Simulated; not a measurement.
# Timings for SiAsNH8S: PBE, CCSD(T) and more

SiAsNH8S has 12 atoms, and is taken here as neutral and with spin multiplicity 1. A run at the CCSD(T)/def2-TZVPP level (275 basis functions) finished in 70 s, on 8 threads of an Intel Xeon Platinum 8581C (Emerald Rapids).

Neighbour distances include: Si–As 2.57 Å, Si–S 2.35 Å, Si–N 1.70 Å, As–H 1.52 Å. The geometry comes from a search for a transition state. Single points, run with an electronic-structure code. Each run used 8 threads of an Intel Xeon Platinum 8581C (Emerald Rapids).

| Method | Basis | Energy (hartree) | Correlation energy (hartree) | HOMO–LUMO gap (eV) | Wall time | Notes |
| --- | --- | --- | --- | --- | --- | --- |
| LDA | def2-TZVPP (275 functions) | −2976.82409 | – | – | 0.75 s |  |
| PBE-D4 | def2-TZVPP (275 functions) | −2982.42034 | – | – | 1.1 s |  |
| B97M-V | def2-TZVPP (275 functions) | −2982.54121 | – | – | 3.1 s |  |
| r²SCAN-D4 | def2-TZVPP (275 functions) | −2983.04973 | – | – | 1.8 s |  |
| HF | STO-3G (49 functions) | −2946.28819 | – | – | 0.15 s |  |
| B3LYP-D4 | def2-TZVPP (275 functions) | −2983.24085 | – | – | 1.6 s |  |
| PBE0-D4 | def2-TZVPP (275 functions) | −2982.54692 | – | 5.84 | 1.9 s |  |
| ωB97M-V | def2-TZVPP (275 functions) | −2982.91798 | – | – | 3.6 s |  |
| B2PLYP | def2-TZVPP (275 functions) | −2982.45795 | – | – | 3.0 s | 20 frozen orbitals |
| MP2 | def2-QZVPP (526 functions) | −2980.99658 | −1.18297 | – | 13 s | 20 frozen orbitals |
| RPA@PBE | def2-TZVPP (275 functions) | −2981.09982 | −1.42359 | – | 2.6 s | 20 frozen orbitals |
| CCSD(T) | def2-TZVPP (275 functions) | −2980.68711 | −0.94219 | – | 70 s | 20 frozen orbitals |

At the same numerical settings on the same kind of machine, B2PLYP/def2-TZVPP took about 2.8 times as long as PBE-D4/def2-TZVPP, RPA@PBE/def2-TZVPP about 2.5 times and CCSD(T)/def2-TZVPP about 66 times. No ratio to PBE-D4/def2-TZVPP is drawn for MP2/def2-QZVPP, since the runs differ in settings.

The CCSD(T)/def2-TZVPP run was launched with `dft run in.yaml --threads 8 --pin off --events-out ev --progress --plain --max-ram 19148MiB`.

Each time is the wall time of a single run on a shared host, where other jobs can slow it. The program was a development build of December 2026, and later builds may differ in speed. Unless noted, its times include a search for a lower state from other starts. Results belong to these settings; their convergence is not shown here.
